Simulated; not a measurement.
# The cost of calculations on C5H8ClNO

C5H8ClNO (SMILES C=C(O)NC=CCCl) has 16 atoms, and is taken here as neutral and with spin multiplicity 1. A run at the r²SCAN-D4/def2-SVP level (156 basis functions) finished in 7.8 s, on 2 threads of an Intel Xeon at 2.5 GHz (Skylake/Cascade Lake). Every run below took under ten seconds.

Neighbour distances include: C–Cl 1.82 Å, C–O 1.37 Å, C–N 1.36 to 1.38 Å, C–C 1.33 to 1.48 Å. Single points, run with an electronic-structure code. Hardware for each run: 2 threads of an Intel Xeon at 2.5 GHz (Skylake/Cascade Lake).

| Method | Basis | Energy (hartree) | HOMO–LUMO gap (eV) | Wall time | Notes |
| --- | --- | --- | --- | --- | --- |
| r²SCAN-D4 | def2-SVP (156 functions) | −784.88785 | 3.97 | 7.8 s | no search from other starts |
| HF | STO-3G (52 functions) | −773.76081 | – | 1.3 s |  |

No cost ratio is given, since the runs differ in settings.

The r²SCAN-D4/def2-SVP run was launched with `dft run input.yaml --threads 2 --pin off --max-ram 5220MiB --events-out events.jsonl --progress --plain --runs-dir runs`.

Each time is the wall time of a single run on a host shared with other jobs, which makes it rough. The times of the program are those of a development build of December 2026. Unless noted, its times include a search for a lower state from other starts. The results hold for the settings shown, and need not be converged.
